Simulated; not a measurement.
# Timings for CH6BClFNSi: PBE, CCSD(T) and more

CH6BClFNSi has 12 atoms, and is taken here as neutral and with spin multiplicity 1. A run at the CCSD(T)/def2-TZVPP level (292 basis functions) took 3.9 s, on one NVIDIA H100 GPU and 2 threads of an AMD EPYC 7R13 (Zen 3).

Neighbour distances include: C–Cl 1.91 Å, B–Cl 2.10 Å, Si–N 1.70 Å, Si–C 1.91 Å. Single points, computed with an electronic-structure code. Each run used one NVIDIA H100 GPU and 2 threads of an AMD EPYC 7R13 (Zen 3).

| Method | Basis | Energy (hartree) | Correlation energy (hartree) | HOMO–LUMO gap (eV) | Dipole (D) | Wall time | Notes |
| --- | --- | --- | --- | --- | --- | --- | --- |
| PBE-D4 | def2-TZVPP (292 functions) | −970.38437 | – | 4.38 | 2.03 | 1.8 s | also forces |
| r²SCAN-D4 | def2-TZVPP (292 functions) | −970.80533 | – | 4.95 | 2.08 | 2.2 s | also forces |
| PBE0-D4 | def2-TZVPP (292 functions) | −970.46205 | – | 6.88 | – | 1.9 s |  |
| ωB97M-V | def2-TZVPP (292 functions) | −970.84820 | – | 11.26 | 2.11 | 3.3 s | also forces |
| ωB97X-V | def2-TZVPP (292 functions) | −970.79074 | – | 11.56 | – | 2.4 s |  |
| B2PLYP | def2-TZVPP (292 functions) | −970.55927 | – | – | – | 2.4 s | 14 frozen orbitals |
| MP2 | def2-QZVPP (548 functions) | −969.64323 | −1.13452 | – | – | 3.6 s | 14 frozen orbitals |
| CCSD(T) | def2-TZVPP (292 functions) | −969.62293 | −1.14600 | – | – | 3.9 s | 14 frozen orbitals |

No ratio to PBE-D4/def2-TZVPP is drawn for the higher levels, because of different settings or a GPU on a shared host.

The CCSD(T)/def2-TZVPP run was launched with `dft run in.yaml --threads 2 --pin off --events-out ev --progress --plain --max-ram 20480MiB --backend cuda --devices 0, --max-vram 18GiB`.

Times are wall-clock times, each measured once on a shared host, where other jobs can slow it. Other jobs may have used the GPU too. The program was a development build of December 2026, and later builds may differ in speed. Unless noted, its times include a search for a lower state from other starts. Results belong to these settings; their convergence is not shown here.
